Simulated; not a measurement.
# Timings for MgZrO3: PBE, HSE06 and more

The system is a crystal of composition MgZrO3. A run at the HSE06 level (10 atoms, 4×4×4 k mesh) took 50 s, on one NVIDIA H100 GPU and 2 threads of an AMD EPYC 7R13 (Zen 3). Every run below took under a minute.

Cell: 10 atoms, space group R-3, edges of 5.626 Å, angles of 56.6°, 11.60 Å³ per atom. Single points with forces, stress and bands on a path, computed with an electronic-structure code. Settings: no spin polarisation.
- PBE (plane waves to 420 eV with PAW; 6×6×6 mesh; also fields on a grid): 8.5 s on 2 threads of an AMD EPYC 7R13 (Zen 3); gap 4.62 eV, pressure 3.7 GPa, largest force 0.039 eV/Å
- r²SCAN (plane waves to 500 eV with PAW; 6×6×6 mesh): 10 s on 2 threads of an AMD EPYC 7R13 (Zen 3); gap 5.13 eV, pressure 0.0 GPa, largest force 0.003 eV/Å
- HSE06 (plane waves to 420 eV with PAW; 4×4×4 mesh; also fields on a grid): 50 s on one NVIDIA H100 GPU and 2 threads of an AMD EPYC 7R13 (Zen 3); gap 6.28 eV, pressure −1.5 GPa, largest force 0.232 eV/Å
- PBE0 (plane waves to 420 eV with PAW; 4×4×4 mesh; also fields on a grid): 50 s on one NVIDIA H100 GPU and 2 threads of an AMD EPYC 7R13 (Zen 3); gap 7.05 eV, pressure −1.4 GPa, largest force 0.229 eV/Å

No ratio to PBE is drawn for r²SCAN, HSE06 or PBE0, since the runs differ in hardware or settings.

Starting cell: 10 atoms, space group R-3, edges of 5.679 Å, angles of 56.5°, 11.89 Å³ per atom. Relaxation of cell and atoms, run with an electronic-structure code. Settings: plane waves to 500 eV with PAW; a 6×6×6 k mesh; no spin polarisation. r²SCAN took 51 s on 2 threads of an AMD EPYC 7R13 (Zen 3). Result: relaxed volume 11.60 Å³/atom, gap 5.13 eV.

The r²SCAN (relaxation) run was launched with `dft run input.yaml --threads 2 --pin off --max-ram 20275MiB --backend cpu --events-out ev --progress --plain --runs-dir out`.

Times are wall-clock times, each measured once on a shared host, where other jobs can slow it. Other jobs may have used the GPU too. The times of the program are those of a development build of December 2026. Gaps are read on the k mesh, which can miss the band edges. Results belong to these settings; their convergence is not shown here.
